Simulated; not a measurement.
# What r²SCAN and CCSD(T) cost for AlBSiH2

AlBSiH2 has 5 atoms, and is taken here with a charge of +1 and with spin multiplicity 2. A run at the CCSD(T)/def2-TZVP level (117 basis functions) finished in 29 s, on 1 thread of an Arm Neoverse V2.

Neighbour distances: B–Si 1.95 Å, Al–B 2.19 Å, B–H 1.21 Å. Single points, run with an electronic-structure code. Settings: unrestricted. Hardware for each run: 1 thread of an Arm Neoverse V2.
- PBE0 (def2-TZVPD, 141 functions; also forces): 14 s; energy −557.35016 hartree
- CCSD(T) (def2-TZVP, 117 functions; 11 frozen orbitals): 29 s; energy −556.65615 hartree, correlation energy −0.27859 hartree

No cost ratio is given, since the runs differ in settings. ⟨S²⟩ of the unrestricted determinant reaches 0.98, against 0.75 for a pure spin state. The T1 diagnostic reaches 0.056, so coupled cluster is less dependable here than usual.

Another geometry was used too. Neighbour distances: B–Si 1.96 Å, Al–B 2.08 Å, B–H 1.19 Å. Single point, computed with an electronic-structure code. Settings: def2-SVP (60 functions); unrestricted; no search from other starts. r²SCAN-D4 took 4.2 s on 1 thread of an Arm Neoverse V2. Result: energy −557.32971 hartree.

The CCSD(T)/def2-TZVP run was launched with `dft run input.yaml --threads 1 --pin off --max-ram 2610MiB --events-out events.jsonl --progress --plain --runs-dir runs`.

Each time is the wall time of a single run on a shared host, where other jobs can slow it. The times of the program are those of a development build of December 2026. Unless noted, its times include a search for a lower state from other starts. Results belong to these settings; their convergence is not shown here.
